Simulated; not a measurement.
# As4Se3: results and run times by method

As4Se3 has 7 atoms, and is taken here as neutral and with spin multiplicity 3, which need not be its ground state. A run at the PBE0-D4/def2-SVP level (224 basis functions) took 60 s, on 4 threads of an Arm Neoverse V1. Every run below took under five minutes.

Neighbour distances: As–Se 2.38 to 2.43 Å, As–As 2.46 to 2.69 Å. Single points, run with an electronic-structure code. Settings: def2-SVP (224 functions); unrestricted; no search from other starts. Each one ran with 4 threads of an Arm Neoverse V1.

| Method | Energy (hartree) | Wall time | Notes |
| --- | --- | --- | --- |
| PBE-D4 | −16143.94333 | 32 s | started from an earlier run |
| PBE0-D4 | −16144.38954 | 60 s |  |
| r²SCAN0-D4 | −16146.18091 | 79 s | started from an earlier run |

No ratio to PBE-D4 is drawn for PBE0-D4 or r²SCAN0-D4, because of different settings or a start from an earlier run.

The PBE0-D4 run was launched with `dft run in.yaml --threads 4 --pin off --events-out ev --progress --plain --max-ram 6963MiB`.

Times are wall-clock times, each measured once on a shared host, where other jobs can slow it. The times of the program are those of a development build of December 2026. Results belong to these settings; their convergence is not shown here.
